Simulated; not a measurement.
# What PBE and r²SCAN cost for CaZrN2

The system is a crystal of composition CaZrN2. A run at the r²SCAN level (8 atoms, 8×8×4 k mesh) finished in 16 s, on 2 threads of an Arm Neoverse V2.

Cell: 8 atoms, space group P4/nmm, edges of 3.328, 3.328 and 9.655 Å, angles of 90°, 13.37 Å³ per atom. Single points with forces, stress and bands on a path, run with an electronic-structure code. Settings: an 8×8×4 k mesh; no spin polarisation. Each run used 2 threads of an Arm Neoverse V2.
- PBE (plane waves to 420 eV with PAW): 6.2 s; no gap, pressure 1.6 GPa, largest force 0.210 eV/Å
- r²SCAN (plane waves to 500 eV with PAW): 16 s; no gap, pressure 0.0 GPa, largest force 0.001 eV/Å

No cost ratio is given, since the runs differ in settings.

The r²SCAN run was launched with `dft run input.yaml --threads 2 --pin off --max-ram 3686MiB --backend cpu --events-out ev --progress --plain --runs-dir out`.

Times are wall-clock times, each measured once on a shared host, where other jobs can slow it. The program was a development build of December 2026, and later builds may differ in speed. Results belong to these settings; their convergence is not shown here.
